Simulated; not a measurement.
# How long does CCSD(T) take for CHClF?

CHClF (SMILES F[CH+]Cl) has 4 atoms, and is taken here with a charge of +1 and with spin multiplicity 1. A run at the CCSD(T)/def2-QZVPP level (207 basis functions) finished in 36 s, on 2 threads of a virtual AMD Turin (Zen 5).

Neighbour distances: C–Cl 1.60 Å, C–F 1.25 Å, C–H 1.09 Å. Single points, run with an electronic-structure code. Hardware for each run: 2 threads of a virtual AMD Turin (Zen 5).

| Method | Basis | Energy (hartree) | Correlation energy (hartree) | Wall time | Notes |
| --- | --- | --- | --- | --- | --- |
| LDA | def2-TZVPP | −595.96988 | – | 0.38 s |  |
| PBE-D4 | def2-TZVPP | −598.12202 | – | 0.77 s |  |
| r²SCAN-D4 | def2-TZVPP | −598.35127 | – | 1.4 s |  |
| B3LYP-D4 | def2-TZVPP | −598.46011 | – | 0.82 s |  |
| PBE0-D4 | def2-SVP (51 functions) | −597.82437 | – | 0.30 s |  |
| ωB97M-V | def2-TZVPP | −598.38319 | – | 2.1 s |  |
| B2PLYP | def2-TZVPP | −598.22865 | – | 1.1 s | 7 frozen orbitals |
| CCSD(T) | def2-TZVPP | −597.72242 | −0.62083 | 5.2 s | 7 frozen orbitals |
| CCSD(T) | def2-QZVPP (207 functions) | −597.79034 | −0.66962 | 36 s | 7 frozen orbitals |

On like hardware and at like settings, ωB97M-V/def2-TZVPP took about 1.5 times as long as r²SCAN-D4/def2-TZVPP, B2PLYP/def2-TZVPP about 0.75 times and CCSD(T)/def2-TZVPP about 3.6 times. A ratio under one can come from fewer iterations or a quieter host. No ratio to r²SCAN-D4/def2-TZVPP is drawn for B3LYP-D4/def2-TZVPP, PBE0-D4/def2-SVP or CCSD(T)/def2-QZVPP, because of different settings or a very short run.

The CCSD(T)/def2-QZVPP run was launched with `dft run input.yaml --threads 2 --pin off --max-ram 5120MiB --backend cpu --events-out ev --progress --plain --runs-dir out`.

Times are wall-clock times, each measured once on a host shared with other jobs, which makes it rough. The program was a development build of December 2026, and later builds may differ in speed. Unless noted, its times include a search for a lower state from other starts. Results belong to these settings; their convergence is not shown here.
